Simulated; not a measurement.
# Timings for La8Al8HO24: PBE, HSE06 and more

The system is a supercell of composition La8Al8HO24 with a charge of +1 per cell. A run at the HSE06 level (41 atoms, 1×1×1 shifted k mesh) finished in 59 s, on 8 threads of an Arm Neoverse V2, building on an earlier run. Every run below took under a minute.

Cell: 41 atoms, edges of 5.395, 10.789 and 10.789 Å, angles of 60.2°, 10.88 Å³ per atom. Single points with forces, run with an electronic-structure code. Settings: a 1×1×1 shifted k mesh; no spin polarisation. Each run used 8 threads of an Arm Neoverse V2.

| Method | Basis | Gap (eV) | Largest force (eV/Å) | Wall time | Notes |
| --- | --- | --- | --- | --- | --- |
| LDA | PAW (an earlier set), 420 eV | 4.27 | 0.330 | 4.5 s |  |
| PBE | PAW (an earlier set), 550 eV | 4.36 | 0.017 | 6.0 s |  |
| r²SCAN | PAW (an earlier set), 500 eV | 4.90 | 0.539 | 7.1 s |  |
| HSE06 | PAW (an earlier set), 420 eV | 6.01 | 0.664 | 59 s | started from an earlier run; also populations and analysis of states |

No ratio to PBE is drawn for r²SCAN or HSE06, since the runs differ in settings. From LDA to HSE06 the gap goes from 4.27 to 6.01 eV.

The HSE06 run was launched with `dft run input.yaml --threads 8 --pin off --max-ram 18841MiB --backend cpu --events-out ev --progress --plain --runs-dir out`.

Times are wall-clock times, each measured once on a shared host, where other jobs can slow it. The program was a development build of December 2026, and later builds may differ in speed. Gaps lie between the cell's highest filled and lowest empty level on the k mesh. The 1×1×1 mesh is coarse, and a denser one would cost more. Results belong to these settings; their convergence is not shown here.
